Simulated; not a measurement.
# Li2MnO3: results and run times by method

The system is a crystal of composition Li2MnO3. A run at the r²SCAN+U level (12 atoms, 5×5×5 k mesh) took 29 s, on 4 threads of an Arm Neoverse V1. Every run below took under a minute.

Cell: 12 atoms, space group C2/m, edges of 4.913, 4.913 and 5.012 Å, angles of 99.6°, 99.6° and 119.9°, 8.24 Å³ per atom. Single points with forces and stress, computed with an electronic-structure code.

| Method | Basis | k mesh | Gap (eV) | Pressure (GPa) | Largest force (eV/Å) | Net moment (μB) | Wall time | Hardware | Notes |
| --- | --- | --- | --- | --- | --- | --- | --- | --- | --- |
| PBE-D3(BJ) | PAW, 420 eV | 4×4×4 | 1.46 | −0.9 | 0.368 | 6.00 | 17 s | 2 threads, Arm Neoverse V1 | spin-polarised; also populations |
| PBEsol | PAW, 420 eV | 4×4×4 | 1.34 | −2.8 | 0.365 | 6.00 | 28 s | 1 thread, Intel Xeon at 2.7 GHz | spin-polarised; also populations |
| r²SCAN+U | PAW (an earlier set), 500 eV | 5×5×5 | none | −4.0 | 0.861 | – | 29 s | 4 threads, Arm Neoverse V1 | U = 2.7 eV on Mn; no spin polarisation; also fields on a grid |

No ratio to PBE-D3(BJ) is drawn for r²SCAN+U, since the runs differ in hardware and settings.

The r²SCAN+U run was launched with `dft run input.yaml --threads 4 --pin off --max-ram 10240MiB --backend cpu --events-out ev --progress --plain --runs-dir out`.

Times are wall-clock times, each measured once on a shared host, where other jobs can slow it. The times of the program are those of a development build of December 2026. Gaps are read on the k mesh, which can miss the band edges. Results belong to these settings; their convergence is not shown here.
